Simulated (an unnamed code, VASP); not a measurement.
# The cost of calculations on Sb8H

The system is a slab of composition Sb8H. A run at the HSE06 level (9 atoms, 6×6×1 k mesh) needed 18 min in VASP, with 4 MPI ranks on an Intel Xeon Platinum 8375C (Ice Lake).

Cell: 9 atoms, edges of 4.308, 4.308 and 28.783 Å, angles of 90°, 90° and 120°. Single points with forces and stress, computed with VASP 6.6.1. Settings: no spin polarisation.
- PBE (plane waves to 400 eV with PAW (H, Sb); 6×6×1 mesh): 5.0 min with 1 MPI rank on an AMD EPYC (Zen 3); no gap, largest force 0.339 eV/Å
- r²SCAN (plane waves to 440 eV with PAW (H, Sb); 10×10×1 mesh): 30 min with 1 MPI rank on an AMD EPYC (Zen 3); no gap, largest force 0.214 eV/Å
- HSE06 (plane waves to 400 eV with PAW (H, Sb); 6×6×1 mesh; PRECFOCK = Fast): 18 min with 4 MPI ranks on an Intel Xeon Platinum 8375C (Ice Lake); no gap, largest force 0.472 eV/Å

No ratio to PBE is drawn for r²SCAN or HSE06, since the runs differ in hardware or settings. The times of r²SCAN and HSE06 include a first step with PBE, which took 5.6 min and 42 s.

Cell: 9 atoms, edges of 4.308, 4.308 and 28.783 Å, angles of 90°, 90° and 120°. Its atoms' positions may differ from those above. Single points, computed with the unnamed code. Settings: no spin polarisation. Each run used 8 threads of an Arm Neoverse N1.
- PBE (plane waves to 420 eV with PAW; 6×6×1 mesh): no gap
- r²SCAN (plane waves to 500 eV with PAW; 10×10×1 mesh; also forces): no gap, largest force 0.298 eV/Å
- HSE06 (plane waves to 420 eV with PAW; 6×6×1 mesh): no gap

Each step of the HSE06 (VASP) run was launched with `mpirun -np 4 vasp_std > vasp.out`.

Each time is the wall time of a single run on a host shared with other jobs, which makes it rough. The unnamed code was a development build of December 2026. The results hold for the settings shown, and need not be converged.
